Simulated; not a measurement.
Timings for C4H3Cl2FS: r²SCAN, CCSD(T) and more

C4H3Cl2FS (SMILES CC(=C=S)C(F)(Cl)Cl) has 11 atoms, and is taken here as neutral and with spin multiplicity 1. A run at the CCSD(T)/def2-SVP level (139 basis functions) needed 26 s, on 4 threads of an Arm Neoverse V2. Every run below took under a minute.

Neighbour distances include: C–Cl 1.81 Å, C–S 1.56 Å, C–F 1.34 Å, C–C 1.33 to 1.51 Å. Single points, computed with an electronic-structure code. Each run used 4 threads of an Arm Neoverse V2.

Method   Basis                       Energy (hartree)  Correlation energy (hartree)  Wall time  Notes
MP2      def2-TZVPP (323 functions)  −1570.69563       −1.44243                      12 s       20 frozen orbitals
CCSD(T)  def2-SVP (139 functions)    −1569.71550       −1.21428                      26 s       20 frozen orbitals

No cost ratio is given, since the runs differ in settings.

Another geometry was used too. Neighbour distances include: C–Cl 1.80 Å, C–S 1.55 Å, C–F 1.34 Å, C–C 1.31 to 1.51 Å. Single point, run with an electronic-structure code. Settings: def2-SVP (139 functions); no search from other starts. r²SCAN-D4 took 2.1 s on 4 threads of an Arm Neoverse V2. Result: energy −1571.79681 hartree.

The CCSD(T)/def2-SVP run was launched with:
    dft run input.yaml --threads 4 --pin off --max-ram 7830MiB --events-out events.jsonl --progress --plain --runs-dir runs

Each time is the wall time of a single run on a host shared with other jobs, which makes it rough. The program was a development build of December 2026, and later builds may differ in speed. Unless noted, its times include a search for a lower state from other starts. The results hold for the settings shown, and need not be converged.
